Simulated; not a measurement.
# How long does r²SCAN take for In2H2Br2F2?

In2H2Br2F2 has 8 atoms, and is taken here as neutral and with spin multiplicity 1. A run at the r²SCAN-D4/def2-SVP level (154 basis functions) needed 2.1 s, on 2 threads of an Intel Xeon 6975P-C (Granite Rapids).

Neighbour distances: In–Br 2.45 to 2.98 Å, In–F 2.24 to 2.38 Å, In–H 1.66 Å, Br–H 1.40 Å. Single points, computed with an electronic-structure code. Each run used 2 threads of an Intel Xeon 6975P-C (Granite Rapids).
- r²SCAN-D4 (def2-SVP, 154 functions; no search from other starts; core potential): 2.1 s; energy −5728.90966 hartree, HOMO–LUMO gap 4.69 eV
- HF (STO-3G, 102 functions): 2.0 s; energy −16652.41011 hartree

No cost ratio is given, since the runs differ in settings.

The r²SCAN-D4/def2-SVP run was launched with `dft run input.yaml --threads 2 --pin off --max-ram 6090MiB --events-out events.jsonl --progress --plain --runs-dir runs`.

Times are wall-clock times, each measured once on a shared host, where other jobs can slow it. The times of the program are those of a development build of December 2026. Unless noted, its times include a search for a lower state from other starts. The results hold for the settings shown, and need not be converged.
